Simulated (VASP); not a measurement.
# The cost of calculations on TiPd

The system is a slab of composition TiPd. A run at the r²SCAN level (2 atoms, 10×8×1 k mesh) finished in 6.2 min in VASP, with 1 MPI rank on an Intel Xeon. Every run below took under ten minutes.

Cell: 2 atoms, edges of 3.155, 4.463 and 16.000 Å, angles of 90°. Single point with forces and stress, run with VASP 6.6.1. Settings: plane waves to 440 eV with PAW (Pd, Ti_sv); a 10×8×1 k mesh; no spin polarisation. r²SCAN took 6.2 min with 1 MPI rank on an Intel Xeon. Result: no gap.

The time of r²SCAN includes a first step with PBE, which took 1.9 min.

Another structure of this composition: 2 atoms, edges of 4.497, 3.180 and 14.000 Å, angles of 90°. Single point with forces and stress, run with VASP 6.6.1. Settings: plane waves to 400 eV with PAW (Pd, Ti_sv); a 4×5×1 k mesh; no spin polarisation. PBEsol took 30 s with 1 MPI rank on an AMD EPYC (Zen 5). Result: no gap.

Each step of the r²SCAN run was launched with `mpirun -np 1 vasp_std > vasp.out`.

Each time is the wall time of a single run on a shared host, where other jobs can slow it. Results belong to these settings; their convergence is not shown here.
